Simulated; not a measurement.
# How long does r²SCAN take for GdCoC?

The system is a periodic cell of composition GdCoC. A run at the r²SCAN level (24 atoms, 3×3×3 k mesh) needed 54 s, on 8 threads of an Arm Neoverse V2. Every run below took under a minute.

Cell: 24 atoms, space group P4_2/mmc, edges of 7.169, 7.169 and 8.623 Å, angles of 114.6°, 114.6° and 90°, 14.94 Å³ per atom. Single point with forces, stress and populations, computed with an electronic-structure code. Settings: plane waves to 420 eV with PAW; a 3×3×3 k mesh; spin-polarised. PBEsol took 20 s on 8 threads of an Arm Neoverse V2. Result: no gap, pressure −0.2 GPa, net moment 55.11 μB.

Another cell: 24 atoms, space group P4_2/mmc, edges of 7.266, 7.266 and 8.731 Å, angles of 114.6°, 114.6° and 90°, 15.53 Å³ per atom. Single point with forces, stress and populations, run with an electronic-structure code. Settings: plane waves to 500 eV with PAW; a 3×3×3 k mesh; spin-polarised. r²SCAN took 54 s on 8 threads of an Arm Neoverse V2. Result: no gap, pressure −0.3 GPa, net moment 63.06 μB.

The r²SCAN run was launched with `dft run input.yaml --threads 8 --pin off --max-ram 14336MiB --backend cpu --events-out ev --progress --plain --runs-dir out`.

Times are wall-clock times, each measured once on a shared host, where other jobs can slow it. The times of the program are those of a development build of December 2026. Some runs may not have reached the lowest state. Results belong to these settings; their convergence is not shown here.
